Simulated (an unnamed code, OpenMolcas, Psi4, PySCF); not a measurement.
# The cost of calculations on PbTe

PbTe (SMILES [Te][Pb]) has 2 atoms, and is taken here as neutral and with spin multiplicity 1. A run at the CCSD(T)/def2-TZVPP level (100 basis functions) needed 15 s in the unnamed code, on 1 thread of an Arm Neoverse V1.

Neighbour distances: Pb–Te 2.59 Å. Single points, run with the unnamed code. Settings: def2-TZVPP (100 functions); core potential. Each one ran with 1 thread of an Arm Neoverse V1.

| Method | Energy (hartree) | Correlation energy (hartree) | HOMO–LUMO gap (eV) | Wall time | Notes |
| --- | --- | --- | --- | --- | --- |
| BLYP | −460.89501 | – | 2.36 | 7.8 s |  |
| PBE | −460.99076 | – | 2.44 | 7.8 s |  |
| r²SCAN | −461.15616 | – | 2.72 | 15 s |  |
| HF | −458.89911 | – | 7.94 | 5.1 s |  |
| B3LYP | −461.12074 | – | 3.47 | 11 s |  |
| PBE0 | −460.97176 | – | 3.84 | 9.6 s |  |
| ωB97M-V | −460.85216 | – | 7.27 | 74 s |  |
| B2PLYP | −460.56396 | – | – | 14 s | 8 frozen orbitals |
| MP2 | −459.74790 | −0.84879 | – | 6.3 s | 8 frozen orbitals |
| RPA@PBE | −459.92081 | −1.05313 | – | 14 s | 8 frozen orbitals |
| CCSD(T) | −459.71323 | −0.81412 | – | 15 s | 8 frozen orbitals |

With matching settings and hardware, B2PLYP took about 1.8 times as long as PBE, MP2 about 0.81 times and RPA@PBE about 1.8 times. A ratio under one can come from fewer iterations or a quieter host. No ratio to PBE is drawn for CCSD(T), since the runs differ in settings. MP2 gives 104 % of the correlation energy of CCSD(T).

The geometry is the same as above. Single points, run with Psi4 1.11. Settings: def2-TZVPP (100 functions); core potential.

| Method | Energy (hartree) | Correlation energy (hartree) | HOMO–LUMO gap (eV) | Dipole (D) | Hardware | Notes |
| --- | --- | --- | --- | --- | --- | --- |
| PBE | −460.99076 | – | 2.44 | 2.97 | 1 thread, AMD EPYC 7R43 (Zen 3) |  |
| r²SCAN | −461.15636 | – | 2.72 | 3.21 | 1 thread, AMD EPYC 7R43 (Zen 3) | also forces |
| HF | −458.89911 | – | 7.94 | 4.33 | 1 thread, Intel Xeon Platinum 8259CL (Cascade Lake) | also forces |
| M06-2X | −460.74757 | – | 5.37 | 4.13 | 1 thread, AMD EPYC 7R43 (Zen 3) | also forces |
| DSD-PBEP86 | −460.27517 | – | – | – | 1 thread, Intel Xeon 6975P-C (Granite Rapids) | 8 frozen orbitals; density fitting for correlation |
| MP2 | −459.74790 | −0.84879 | – | – | 1 thread, Intel Xeon Platinum 8259CL (Cascade Lake) | 8 frozen orbitals |
| MP3 | −459.67097 | −0.77186 | – | – | 1 thread, Intel Xeon 6975P-C (Granite Rapids) | 8 frozen orbitals |
| CCSD(T) | −459.71323 | −0.81412 | – | – | 1 thread, AMD EPYC 7R43 (Zen 3) | 8 frozen orbitals |

With matching settings and hardware, M06-2X took about as long as r²SCAN. No ratio to r²SCAN is drawn for the other higher levels, since the runs differ in hardware or settings. MP2 gives 104 % of the correlation energy of CCSD(T).

The geometry is the same as above. Single points, run with PySCF 2.14.0. Settings: def2-TZVPP (100 functions); core potential. Each run used 1 thread of an Arm Neoverse V2.

| Method | Energy (hartree) | Correlation energy (hartree) | HOMO–LUMO gap (eV) | Dipole (D) | Notes |
| --- | --- | --- | --- | --- | --- |
| PBE | −460.99076 | – | 2.44 | 2.97 |  |
| r²SCAN | −461.15614 | – | 2.72 | 3.21 |  |
| B3LYP | −461.12074 | – | 3.47 | 3.20 |  |
| B2PLYP | −460.56396 | – | – | – | 8 frozen orbitals |
| CCSD(T) | −459.71323 | −0.81412 | – | – | 8 frozen orbitals |

The geometry is the same as above. Single points, computed with OpenMolcas 26.06. Settings: def2-TZVPP (100 functions); core potential. Hardware for each run: 1 thread of an Arm Neoverse V1.

| Method | Energy (hartree) | Correlation energy (hartree) | HOMO–LUMO gap (eV) | Dipole (D) | Notes |
| --- | --- | --- | --- | --- | --- |
| PBE | −460.99076 | – | 2.44 | 2.97 | also forces |
| r²SCAN | −461.15604 | – | 2.72 | 3.21 | also forces |
| HF | −458.89911 | – | 7.94 | 4.33 | also forces |
| B3LYP | −461.12075 | – | 3.47 | 3.20 | also forces |
| B2PLYP | −460.56396 | – | – | – | 8 frozen orbitals |
| MP2 | −459.74790 | −0.84879 | – | – | 8 frozen orbitals |
| CCSD(T) | −459.71323 | −0.81412 | – | – | 8 frozen orbitals; Cholesky decomposition |

The CCSD(T) (unnamed code) run was launched with `dft run molecule.yaml --threads 1 --pin off --max-ram 3480MiB --events-out events.jsonl --progress --plain --runs-dir runs`.

Each time is the wall time of a single run on a shared host, where other jobs can slow it. The times of the unnamed code are those of a development build of December 2026. Unless noted, its times include a search for a lower state from other starts. The results hold for the settings shown, and need not be converged.
